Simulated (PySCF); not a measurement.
Timings for C2H5I: r²SCAN, B3LYP and more

C2H5I has 8 atoms, and is taken here as neutral and with spin multiplicity 1. A run at the B3LYP-D3(BJ)/ma-def2-TZVP level (154 basis functions) needed 7.2 s in PySCF, on 1 thread of an Arm Neoverse V1. Every run below took under a minute.

Neighbour distances: C–C 1.48 Å, C–H 1.09 to 1.12 Å. No bond of normal length joins C2H5 and I, which come within 2.95 Å. Single points, run with PySCF 2.14.0 (with in-house routines). Settings: ma-def2-TZVP (154 functions); density fitting; core potential. Hardware for each run: 1 thread of an Arm Neoverse V1.

Method         Energy (hartree)  HOMO–LUMO gap (eV)  Dipole (D)  Wall time
r²SCAN-D3(BJ)  −376.92276        0.03                7.50        35 s
HF             −375.20488        4.39                16.34       1.9 s
B3LYP-D3(BJ)   −376.96781        0.95                7.79        7.2 s
B97-2          −377.13374        1.01                8.00        7.0 s
PBE0-D3(BJ)    −376.76157        1.21                8.19        5.7 s

No ratio to r²SCAN-D3(BJ) is drawn for B3LYP-D3(BJ), B97-2 or PBE0-D3(BJ), since the runs differ in settings.

Times are wall-clock times, each measured once on a host shared with other jobs, which makes it rough. Results belong to these settings; their convergence is not shown here.
